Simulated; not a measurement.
# The cost of calculations on C6H18FN3Zr

C6H18FN3Zr has 29 atoms, and is taken here as neutral and with spin multiplicity 1. A run at the ωB97M-V/def2-TZVPP level (618 basis functions) finished in 9.8 s, on one NVIDIA H100 GPU and 4 threads of an AMD EPYC 7R13 (Zen 3). Every run below took under a minute.

Neighbour distances at the start include: Zr–F 1.91 Å, Zr–N 2.02 to 2.03 Å, Zr–C 2.78 to 3.01 Å, C–N 1.45 to 1.46 Å. Geometry optimisation, computed with an electronic-structure code. Settings: def2-TZVP (458 functions); core potential. PBE0-D4 took 34 s on one NVIDIA H100 GPU and 11 threads of an AMD EPYC 7R13 (Zen 3). Result: energy −550.41399 hartree, dipole 2.12 D.

Another geometry was used too. Neighbour distances include: Zr–F 1.91 Å, Zr–N 2.02 to 2.03 Å, Zr–C 2.78 to 2.99 Å, C–N 1.45 to 1.46 Å. Single point with forces, computed with an electronic-structure code. Settings: def2-TZVPP (618 functions); core potential. ωB97M-V took 9.8 s on one NVIDIA H100 GPU and 4 threads of an AMD EPYC 7R13 (Zen 3). Result: energy −550.63868 hartree, dipole 1.61 D.

The PBE0-D4/def2-TZVP run was launched with `dft run in.yaml --threads 11 --pin off --events-out ev --progress --plain --max-ram 110592MiB --backend cuda --devices 0, --max-vram 75GiB`.

Times are wall-clock times, each measured once on a host shared with other jobs, which makes it rough. Other jobs may have used the GPU too. The times of the program are those of a development build of December 2026. Unless noted, its times include a search for a lower state from other starts. The results hold for the settings shown, and need not be converged.
